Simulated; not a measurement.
# The cost of calculations on Li5H8

Li5H8 has 13 atoms, and is taken here as neutral and with spin multiplicity 2. A run at the PBE0-D4/def2-TZVP level (118 basis functions) finished in 4.0 s, on 4 threads of an Arm Neoverse V1. Every run below took under ten seconds.

Neighbour distances: Li–Li 2.44 to 3.12 Å, Li–H 1.73 to 1.89 Å, H–H 0.75 Å. No bond of normal length joins Li5H4, H2 and H2, which come within 2.09 Å. Single points, run with an electronic-structure code. Settings: def2-TZVP (118 functions); unrestricted. Each one ran with 4 threads of an Arm Neoverse V1.
- PBE-D4 (no search from other starts; started from an earlier run): 1.6 s; energy −42.21993 hartree
- r²SCAN-D4 (no search from other starts; started from an earlier run): 3.2 s; energy −42.32443 hartree
- PBE0-D4: 4.0 s; energy −42.24866 hartree

No ratio to PBE-D4 is drawn for r²SCAN-D4 or PBE0-D4, because of different settings or a start from an earlier run.

The PBE0-D4 run was launched with `dft run in.yaml --threads 4 --pin off --events-out ev --progress --plain --max-ram 3916MiB`.

Times are wall-clock times, each measured once on a host shared with other jobs, which makes it rough. The program was a development build of December 2026, and later builds may differ in speed. Unless noted, its times include a search for a lower state from other starts. The results hold for the settings shown, and need not be converged.
